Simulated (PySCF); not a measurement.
The cost of calculations on C3H7S

C3H7S (SMILES C1C[SH+]C1) has 11 atoms, and is taken here with a charge of +1 and with spin multiplicity 1. A run at the TPSSh-D3(BJ)/def2-TZVP level (172 basis functions) finished in 22 s in PySCF, on 1 thread of an Intel Xeon Platinum 8175M (Skylake). Every run below took under a minute.

Neighbour distances: C–S 1.86 Å, C–C 1.53 Å, S–H 1.36 Å, C–H 1.10 Å. Single points, run with PySCF 2.14.0 (with in-house routines). Settings: def2-TZVP (172 functions); density fitting. Each one ran with 1 thread of an Intel Xeon Platinum 8175M (Skylake).

Method        Energy (hartree)  HOMO–LUMO gap (eV)  Wall time  Notes
TPSSh-D3(BJ)  −516.61802        7.02                22 s       continuum solvent, acetonitrile
ωB97X-D3(BJ)  −516.56356        12.81               12 s

No cost ratio is given, since the runs differ in settings.

Times are wall-clock times, each measured once on a shared host, where other jobs can slow it. Results belong to these settings; their convergence is not shown here.
